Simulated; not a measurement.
# C9H24AlN at 3 levels of theory: results, times and hardware

C9H24AlN has 35 atoms, and is taken here as neutral and with spin multiplicity 3, which need not be its ground state. A run at the PBE0-D4/def2-SVP level (278 basis functions) needed 2.8 min, on 4 threads of an Arm Neoverse V1. Every run below took under five minutes.

Neighbour distances include: Al–N 2.14 Å, Al–C 2.01 Å, C–N 1.48 Å, C–C 1.54 Å. Single points, computed with an electronic-structure code. Settings: def2-SVP (278 functions); unrestricted; no search from other starts. Each one ran with 4 threads of an Arm Neoverse V1.

| Method | Energy (hartree) | Wall time | Notes |
| --- | --- | --- | --- |
| PBE-D4 | −653.32245 | 20 s | started from an earlier run |
| r²SCAN-D4 | −653.72535 | 78 s | started from an earlier run |
| PBE0-D4 | −653.40882 | 2.8 min |  |

No ratio to PBE-D4 is drawn for r²SCAN-D4 or PBE0-D4, because of different settings or a start from an earlier run.

The PBE0-D4 run was launched with `dft run in.yaml --threads 4 --pin off --events-out ev --progress --plain --max-ram 6963MiB`.

Times are wall-clock times, each measured once on a host shared with other jobs, which makes it rough. The times of the program are those of a development build of December 2026. Results belong to these settings; their convergence is not shown here.
